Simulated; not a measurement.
# Timings for Al6B: PBE, MP2 and more

Al6B has 7 atoms, and is taken here with a charge of −1 and with spin multiplicity 1. A run at the MP2/def2-TZVPD level (295 basis functions) needed 16 s, on 4 threads of an Arm Neoverse V1, building on an earlier run.

Neighbour distances: Al–Al 2.63 to 3.02 Å, Al–B 2.13 to 2.17 Å. Single points, run with an electronic-structure code. Settings: def2-TZVPD (295 functions); no search from other starts; started from an earlier run. Each one ran with 4 threads of an Arm Neoverse V1.

| Method | Energy (hartree) | Correlation energy (hartree) | HOMO–LUMO gap (eV) | Wall time | Notes |
| --- | --- | --- | --- | --- | --- |
| LDA | −1473.02938 | – | 0.81 | 3.3 s |  |
| PBE-D4 | −1478.71879 | – | 0.82 | 7.0 s | also forces |
| r²SCAN-D4 | −1479.35271 | – | 0.92 | 13 s |  |
| HF | −1476.15751 | – | 5.63 | 8.0 s |  |
| PBE0-D4 | −1478.82910 | – | 2.04 | 15 s |  |
| B2PLYP | −1478.78469 | – | – | 16 s | 31 frozen orbitals |
| MP2 | −1476.76213 | −0.60461 | – | 16 s | 31 frozen orbitals |

No ratio to PBE-D4 is drawn for the higher levels, since the runs differ in settings.

The MP2 run was launched with `dft run in.yaml --threads 4 --pin off --events-out ev --progress --plain --max-ram 4787MiB`.

Each time is the wall time of a single run on a host shared with other jobs, which makes it rough. The program was a development build of December 2026, and later builds may differ in speed. The results hold for the settings shown, and need not be converged.
